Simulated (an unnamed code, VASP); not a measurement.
# BiPO4 at 2 levels of theory: results, times and hardware

The system is a crystal of composition BiPO4. A relaxation of cell and atoms at the r²SCAN+rVV10 level (6 atoms, 8×8×8 k mesh) finished in 65 s in the unnamed code, on 2 threads of an Arm Neoverse V1.

Starting cell: 6 atoms, space group R-3m, edges of 5.612 Å, angles of 39.5°, 10.73 Å³ per atom. Relaxation of cell and atoms, computed with the unnamed code. Settings: plane waves to 500 eV with PAW; an 8×8×8 k mesh; no spin polarisation. r²SCAN+rVV10 took 65 s on 2 threads of an Arm Neoverse V1. Result: relaxed volume 10.68 Å³/atom, gap 0.29 eV.

The cell is the same as at the start above. Single point with forces, stress and fields on a grid, computed with VASP 6.6.1. Settings: plane waves to 600 eV with PAW (Bi_d, O, P); a 6×6×6 k mesh; no spin polarisation; PBEsol with 1 MPI rank on an AMD EPYC (Zen 5). Result: gap 0.14 eV, pressure 0.0 GPa, largest force 0.061 eV/Å.

The r²SCAN+rVV10 run was launched with `dft run input.yaml --threads 2 --pin off --max-ram 2211MiB --backend cpu --events-out ev --progress --plain --runs-dir out`.

Times are wall-clock times, each measured once on a host shared with other jobs, which makes it rough. The unnamed code was a development build of December 2026, and later builds may differ in speed. Gaps are read on the k mesh, which can miss the band edges. Results belong to these settings; their convergence is not shown here.
